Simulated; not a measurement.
# MgCd15Si16P32: results and run times by method

The system is a supercell of composition MgCd15Si16P32. A run at the HSE06 level (64 atoms, 1×1×1 shifted k mesh) took 30 s, on one NVIDIA GB300 GPU and 8 threads of an Arm Neoverse V2. Every run below took under a minute.

Cell: 64 atoms, edges of 11.289, 11.289 and 10.501 Å, angles of 90°, 20.91 Å³ per atom. Single point with forces, populations and analysis of states, run with an electronic-structure code. Settings: plane waves to 420 eV with PAW; a 1×1×1 shifted k mesh; no spin polarisation; symmetry off. HSE06 took 30 s on one NVIDIA GB300 GPU and 8 threads of an Arm Neoverse V2. Result: gap 2.69 eV, largest force 0.245 eV/Å.

Starting cell: 64 atoms, edges of 11.289, 11.289 and 10.501 Å, angles of 90°, 20.91 Å³ per atom. Its atoms' positions may differ from those above. Relaxation of the atoms, computed with an electronic-structure code. Further output: populations. Settings: plane waves to 420 eV with PAW; a 1×1×1 shifted k mesh; no spin polarisation; symmetry off. PBEsol took 5.9 s on one NVIDIA GB300 GPU and 8 threads of an Arm Neoverse V2. Result: gap 1.87 eV.

The HSE06 run was launched with `dft run in.yaml --threads 8 --pin off --max-ram 118750MiB --runs-dir r --events-out ev --progress --plain --backend cuda --devices 0,`.

Times are wall-clock times, each measured once on a host shared with other jobs, which makes it rough. Other jobs may have used the GPU too. The times of the program are those of a development build of December 2026. Gaps lie between the cell's highest filled and lowest empty level on the k mesh. Results belong to these settings; their convergence is not shown here.
